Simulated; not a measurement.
The cost of calculations on KTiPSe5

The system is a crystal of composition KTiPSe5. A run at the r²SCAN level (16 atoms, 4×4×4 k mesh) took 4.7 min, on 1 thread of an Arm Neoverse V2. Every run below took under five minutes.

Cell: 16 atoms, space group C2/m, edges of 10.016, 10.016 and 6.751 Å, angles of 97.9°, 97.9° and 43.5°, 28.84 Å³ per atom. Single points with forces, stress, populations and field gradients, computed with an electronic-structure code. Settings: a 4×4×4 k mesh; no spin polarisation. Each one ran with 1 thread of an Arm Neoverse V2.

Method  Basis        Gap (eV)  Pressure (GPa)  Largest force (eV/Å)  Wall time
PBE     PAW, 420 eV  0.90      1.2             0.353                 2.2 min
r²SCAN  PAW, 500 eV  1.13      0.1             0.028                 4.7 min

No ratio is drawn from the two times, since the runs differ in settings.

The r²SCAN run was launched with:
    dft run input.yaml --threads 1 --pin off --max-ram 2560MiB --backend cpu --events-out ev --progress --plain --runs-dir out

Each time is the wall time of a single run on a shared host, where other jobs can slow it. The times of the program are those of a development build of December 2026. Gaps are read on the k mesh, which can miss the band edges. Results belong to these settings; their convergence is not shown here.
